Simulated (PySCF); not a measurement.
# C2H3BF2S at 3 levels of theory: results, times and hardware

C2H3BF2S (SMILES FB(F)C1CS1) has 9 atoms, and is taken here as neutral and with spin multiplicity 1. An NMR calculation at the PBE0/pcSseg-2 level (265 basis functions) needed 32 s in PySCF, on 1 thread of an Arm Neoverse V2.

Neighbour distances include: C–S 1.80 to 1.84 Å, B–F 1.32 Å, C–C 1.48 Å, B–C 1.55 Å. NMR calculations, computed with PySCF 2.14.0 (with in-house routines). Settings: pcSseg-2 (265 functions); density fitting. Each one ran with 1 thread of an Arm Neoverse V2.

| Method | Mean C shielding (ppm) | Mean H shielding (ppm) | HOMO–LUMO gap (eV) | Wall time |
| --- | --- | --- | --- | --- |
| CAM-B3LYP | 162.6 | 28.90 | 8.52 | 40 s |
| PBE0 | 163.3 | 28.78 | 6.09 | 32 s |
| ωB97X-D | 163.7 | 28.95 | 9.77 | 41 s |

Times are wall-clock times, each measured once on a shared host, where other jobs can slow it. Results belong to these settings; their convergence is not shown here.
